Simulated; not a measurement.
# C2H5CuO2 at 2 levels of theory: results, times and hardware

C2H5CuO2 (SMILES COC=[O+][CuH-]) has 10 atoms, and is taken here as neutral and with spin multiplicity 1. A run at the r²SCAN-D4/def2-SVP level (112 basis functions) took 1.2 s, on 2 threads of an Intel Xeon 6975P-C (Granite Rapids).

Neighbour distances: Cu–O 1.83 Å, C–O 1.23 to 1.42 Å, Cu–H 1.44 Å, C–H 1.09 to 1.10 Å. Single points, run with an electronic-structure code. Each one ran with 2 threads of an Intel Xeon 6975P-C (Granite Rapids).

| Method | Basis | Energy (hartree) | Wall time | Notes |
| --- | --- | --- | --- | --- |
| r²SCAN-D4 | def2-SVP (112 functions) | −1869.62953 | 1.2 s | no search from other starts |
| HF | STO-3G (43 functions) | −1845.56478 | 1.0 s |  |

No ratio is drawn from the two times, since the runs differ in settings.

The r²SCAN-D4/def2-SVP run was launched with `dft run input.yaml --threads 2 --pin off --max-ram 4350MiB --events-out events.jsonl --progress --plain --runs-dir runs`.

Each time is the wall time of a single run on a host shared with other jobs, which makes it rough. The program was a development build of December 2026, and later builds may differ in speed. Unless noted, its times include a search for a lower state from other starts. The results hold for the settings shown, and need not be converged.
